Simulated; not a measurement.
The cost of calculations on C2H6BF2N

C2H6BF2N (SMILES CB(F)C(N)F) has 12 atoms, and is taken here as neutral and with spin multiplicity 1. A run at the CCSD(T)/def2-TZVPP level (270 basis functions) finished in 2.5 min, on 4 threads of an Intel Xeon Platinum 8488C (Sapphire Rapids). Every run below took under five minutes.

Neighbour distances include: C–F 1.41 Å, B–F 1.32 Å, C–N 1.41 Å, B–C 1.55 to 1.59 Å. Single points, run with an electronic-structure code. Each run used 4 threads of an Intel Xeon Platinum 8488C (Sapphire Rapids).

Method     Basis                       Energy (hartree)  Correlation energy (hartree)  HOMO–LUMO gap (eV)  Dipole (D)  Wall time  Notes
PBE-D4     def2-TZVPP (270 functions)  −358.93151        –                             4.87                2.24        1.9 s      also forces
r²SCAN-D4  def2-TZVPP (270 functions)  −359.15489        –                             5.61                2.31        2.9 s      also forces
PBE0-D4    def2-TZVPP (270 functions)  −358.95155        –                             7.46                –           2.2 s
ωB97M-V    def2-TZVPP (270 functions)  −359.20963        –                             11.81               2.31        7.5 s      also forces
ωB97X-V    def2-TZVPP (270 functions)  −359.21999        –                             12.19               –           5.5 s
B2PLYP     def2-TZVPP (270 functions)  −359.08336        –                             –                   –           4.4 s      6 frozen orbitals
MP2        def2-QZVPP (522 functions)  −358.71705        −1.24011                      –                   –           20 s       6 frozen orbitals
CCSD(T)    def2-TZVPP (270 functions)  −358.68424        −1.22333                      –                   –           2.5 min    6 frozen orbitals

With matching settings and hardware, r²SCAN-D4/def2-TZVPP took about 1.6 times as long as PBE-D4/def2-TZVPP, and ωB97M-V/def2-TZVPP about 4.1 times. No ratio to PBE-D4/def2-TZVPP is drawn for the other higher levels, since the runs differ in settings.

The CCSD(T)/def2-TZVPP run was launched with:
    dft run in.yaml --threads 4 --pin off --events-out ev --progress --plain --max-ram 10444MiB

Times are wall-clock times, each measured once on a host shared with other jobs, which makes it rough. The times of the program are those of a development build of December 2026. Unless noted, its times include a search for a lower state from other starts. Results belong to these settings; their convergence is not shown here.
